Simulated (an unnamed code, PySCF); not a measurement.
Timings for TiHOI3: PBE, CCSD(T) and more

TiHOI3 (SMILES [OH][Ti]([I])([I])[I]) has 6 atoms, and is taken here as neutral and with spin multiplicity 1. A run at the CCSD(T)/def2-SVP level (128 basis functions) needed 20 s in the unnamed code, on 4 threads of an Intel Xeon 6975P-C (Granite Rapids).

Neighbour distances: Ti–I 2.55 Å, Ti–O 1.73 Å, O–H 0.96 Å. Single points, computed with the unnamed code. Settings: core potential. Hardware for each run: 4 threads of an Intel Xeon 6975P-C (Granite Rapids).

Method     Basis                       Energy (hartree)  Correlation energy (hartree)  HOMO–LUMO gap (eV)  Dipole (D)  Wall time  Notes
LDA        def2-TZVPP (259 functions)  −1814.91489       –                             2.40                –           1.5 s
revPBE-D4  def2-TZVPP (259 functions)  −1818.73063       –                             2.46                –           1.9 s
B97M-V     def2-TZVPP (259 functions)  −1818.41952       –                             2.72                –           6.5 s
r²SCAN-D4  def2-TZVPP (259 functions)  −1819.00163       –                             2.71                2.40        4.3 s      also forces
HSE06-D4   def2-TZVPP (259 functions)  −1818.44688       –                             3.45                –           4.1 s
PBE0-D4    def2-TZVPP (259 functions)  −1818.46261       –                             4.19                –           3.8 s
ωB97X-V    def2-TZVPP (259 functions)  −1818.49374       –                             8.15                –           8.0 s
PBE-QIDH   def2-TZVPP (259 functions)  −1817.88033       –                             –                   –           8.0 s      18 frozen orbitals
MP2        def2-TZVPP (259 functions)  −1816.27923       −2.19530                      –                   –           5.5 s      18 frozen orbitals
RPA@PBE    def2-TZVPP (259 functions)  −1816.84929       −2.87847                      –                   –           7.5 s      18 frozen orbitals
CCSD(T)    def2-SVP (128 functions)    −1814.76466       −0.93141                      –                   –           20 s       18 frozen orbitals

At the same numerical settings on the same kind of machine, PBE-QIDH/def2-TZVPP took about 5.3 times as long as LDA/def2-TZVPP, MP2/def2-TZVPP about 3.7 times and RPA@PBE/def2-TZVPP about 5.0 times. No ratio to LDA/def2-TZVPP is drawn for r²SCAN-D4/def2-TZVPP or CCSD(T)/def2-SVP, since the runs differ in settings.

Neighbour distances: Ti–I 2.55 Å, Ti–O 1.73 Å, O–H 0.96 Å. Single points, run with PySCF 2.14.0. Settings: density fitting; core potential. Each one ran with 2 threads of an AMD EPYC 7R43 (Zen 3).

Method     Basis                       Energy (hartree)  Correlation energy (hartree)  HOMO–LUMO gap (eV)  Dipole (D)  Notes
PBE-D4     def2-TZVPP (259 functions)  −1818.39267       –                             2.46                2.41
r²SCAN-D4  def2-TZVPP (259 functions)  −1819.00162       –                             2.73                2.49
ωB97M-V    def2-TZVPP (259 functions)  −1818.55166       –                             8.04                2.64
B2PLYP     def2-TZVPP (259 functions)  −1818.00117       –                             –                   –           18 frozen orbitals
MP2        def2-TZVPP (259 functions)  −1816.27919       −2.19523                      –                   –           18 frozen orbitals
CCSD(T)    def2-SVP (128 functions)    −1814.76504       −0.93158                      –                   –           18 frozen orbitals

The CCSD(T)/def2-SVP (unnamed code) run was launched with:
    dft run in.yaml --threads 4 --pin off --events-out ev --progress --plain --max-ram 11315MiB

Times are wall-clock times, each measured once on a shared host, where other jobs can slow it. The unnamed code was a development build of December 2026, and later builds may differ in speed. Unless noted, its times include a search for a lower state from other starts. The results hold for the settings shown, and need not be converged.
